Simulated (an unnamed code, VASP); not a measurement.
# The cost of calculations on Mg6In6As6Te6

The system is an interface cell of composition Mg6In6As6Te6. A run at the HSE06 level (24 atoms, 4×4×1 k mesh) took 11 min in the unnamed code, on 4 threads of an Intel Xeon Platinum 8488C (Sapphire Rapids).

Cell: 24 atoms, edges of 4.316, 7.019 and 23.541 Å, angles of 90°. Single point with fields on a grid, run with the unnamed code. Settings: plane waves to 420 eV with PAW (an earlier set); a 4×4×1 k mesh; no spin polarisation. HSE06 took 11 min on 4 threads of an Intel Xeon Platinum 8488C (Sapphire Rapids). Result: gap 1.35 eV.

The cell is the same as above. Single point with forces and stress, computed with VASP 6.6.1. Settings: plane waves to 520 eV with PAW (As, In_d, Mg, Te); a 6×4×1 k mesh; no spin polarisation; PBEsol with 1 MPI rank on an AMD EPYC (Zen 5). Result: gap 0.58 eV, largest force 0.016 eV/Å.

The HSE06 run was launched with `dft run input.yaml --threads 4 --pin off --max-ram 12288MiB --backend cpu --events-out ev --progress --plain --runs-dir out`.

Each time is the wall time of a single run on a shared host, where other jobs can slow it. The unnamed code was a development build of December 2026, and later builds may differ in speed. Gaps lie between the cell's highest filled and lowest empty level on the k mesh. The results hold for the settings shown, and need not be converged.
